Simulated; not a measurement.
What PBE and PBE0 cost for Cu2Sn

Cu2Sn has 3 atoms, and is taken here with a charge of −1 and with spin multiplicity 2. A run at the PBE0-D4/def2-TZVPD level (152 basis functions) took 7.0 s, on 4 threads of an Arm Neoverse V1, building on an earlier run. Every run below took under ten seconds.

Neighbour distances: Cu–Sn 2.49 Å, Cu–Cu 2.56 Å. Single points, computed with an electronic-structure code. Settings: def2-TZVPD (152 functions); unrestricted; no search from other starts; core potential; started from an earlier run. Hardware for each run: 4 threads of an Arm Neoverse V1.

Method     Energy (hartree)  Wall time
PBE-D4     −3494.97307       3.5 s
r²SCAN-D4  −3495.49675       9.0 s
PBE0-D4    −3494.95186       7.0 s

No ratio to PBE-D4 is drawn for r²SCAN-D4 or PBE0-D4, because of a start from an earlier run. The highest filled level lies above zero in at least one run, where the extra charge is then held only by the finite basis.

The PBE0-D4 run was launched with:
    dft run in.yaml --threads 4 --pin off --events-out ev --progress --plain --max-ram 3916MiB

Each time is the wall time of a single run on a host shared with other jobs, which makes it rough. The program was a development build of December 2026, and later builds may differ in speed. The results hold for the settings shown, and need not be converged.
